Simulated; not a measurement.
Timings for BSiH2Br: PBE, CCSD(T) and more

BSiH2Br has 5 atoms, and is taken here as neutral and with spin multiplicity 1. A run at the CCSD(T)/def2-TZVPP level (149 basis functions) took 85 s, on 2 threads of an Arm Neoverse V1.

Neighbour distances: B–Br 1.82 Å, B–Si 1.81 Å, Br–H 1.57 to 1.69 Å. Single points, computed with an electronic-structure code. Settings: def2-TZVPP (149 functions). Each run used 2 threads of an Arm Neoverse V1.

Method     Energy (hartree)  Correlation energy (hartree)  HOMO–LUMO gap (eV)  Wall time  Notes
PBE-D4     −2888.85264       –                             –                   2.4 s
r²SCAN-D4  −2889.34737       –                             –                   5.5 s
B3LYP-D4   −2889.46226       –                             –                   2.9 s
PBE0-D4    −2888.94573       –                             2.44                3.0 s
ωB97M-V    −2889.19669       –                             –                   12 s
CCSD(T)    −2887.43129       −0.60719                      –                   85 s       15 frozen orbitals

At the same numerical settings on the same kind of machine, r²SCAN-D4 took about 2.3 times as long as PBE-D4, ωB97M-V about 4.8 times and CCSD(T) about 35 times.

The CCSD(T) run was launched with:
    dft run in.yaml --threads 2 --pin off --events-out ev --progress --plain --max-ram 4352MiB

Each time is the wall time of a single run on a host shared with other jobs, which makes it rough. The times of the program are those of a development build of December 2026. Unless noted, its times include a search for a lower state from other starts. Results belong to these settings; their convergence is not shown here.
